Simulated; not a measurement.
# IrGa3: results and run times by method

The system is a crystal of composition IrGa3. A relaxation of cell and atoms at the r²SCAN level (16 atoms, 6×6×6 k mesh) finished in 14 min, on 4 threads of an Arm Neoverse N1.

Starting cell: 16 atoms, space group P4_2/mnm, edges of 6.575, 6.575 and 6.714 Å, angles of 90°, 18.14 Å³ per atom. Relaxations of cell and atoms, run with an electronic-structure code. Settings: a 6×6×6 k mesh; no spin polarisation. Each run used 4 threads of an Arm Neoverse N1.

| Method | Basis | Relaxed volume (Å³/atom) | Gap (eV) | Wall time |
| --- | --- | --- | --- | --- |
| PBE-D3(BJ) | PAW, 420 eV | 17.56 | 0.12 | 6.4 min |
| PBEsol | PAW, 420 eV | 17.39 | 0.09 | 6.5 min |
| r²SCAN | PAW, 500 eV | 17.56 | 0.19 | 14 min |

No ratio to PBE-D3(BJ) is drawn for r²SCAN, since the runs differ in settings.

The r²SCAN run was launched with `dft run input.yaml --threads 4 --pin off --max-ram 10240MiB --backend cpu --events-out ev --progress --plain --runs-dir out`.

Each time is the wall time of a single run on a shared host, where other jobs can slow it. The program was a development build of December 2026, and later builds may differ in speed. Gaps are read on the k mesh, which can miss the band edges. Results belong to these settings; their convergence is not shown here.
